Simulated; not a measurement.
# The cost of calculations on CHPSnTe

CHPSnTe has 5 atoms, and is taken here as neutral and with spin multiplicity 1. A run at the CCSD(T)/def2-SVP level (89 basis functions) finished in 13 s, on 1 thread of an Arm Neoverse V2.

Neighbour distances include: Sn–Te 2.82 Å, P–Te 2.54 Å, Sn–P 3.05 Å, Sn–C 2.17 Å. Single points, run with an electronic-structure code. Settings: core potential. Each run used 1 thread of an Arm Neoverse V2.

| Method | Basis | Energy (hartree) | Correlation energy (hartree) | HOMO–LUMO gap (eV) | Dipole (D) | Wall time | Notes |
| --- | --- | --- | --- | --- | --- | --- | --- |
| PBE0 | def2-TZVPD (204 functions) | −862.27087 | – | 2.93 | 2.52 | 14 s | also forces |
| MP2 | def2-TZVPP (187 functions) | −860.64134 | −1.06887 | – | – | 9.9 s | 14 frozen orbitals |
| CCSD(T) | def2-SVP (89 functions) | −859.89239 | −0.50363 | – | – | 13 s | 14 frozen orbitals |

No ratio to PBE0/def2-TZVPD is drawn for MP2/def2-TZVPP or CCSD(T)/def2-SVP, since the runs differ in settings.

Another geometry was used too. Neighbour distances include: Sn–Te 2.74 Å, P–Te 2.49 Å, Sn–P 2.89 Å, Sn–C 2.16 Å. Single point, run with an electronic-structure code. Settings: def2-SVP (89 functions); no search from other starts; core potential. r²SCAN-D4 took 2.6 s on 1 thread of an Arm Neoverse V2. Result: energy −862.38490 hartree.

The CCSD(T)/def2-SVP run was launched with `dft run input.yaml --threads 1 --pin off --max-ram 2610MiB --events-out events.jsonl --progress --plain --runs-dir runs`.

Times are wall-clock times, each measured once on a shared host, where other jobs can slow it. The times of the program are those of a development build of December 2026. Unless noted, its times include a search for a lower state from other starts. Results belong to these settings; their convergence is not shown here.
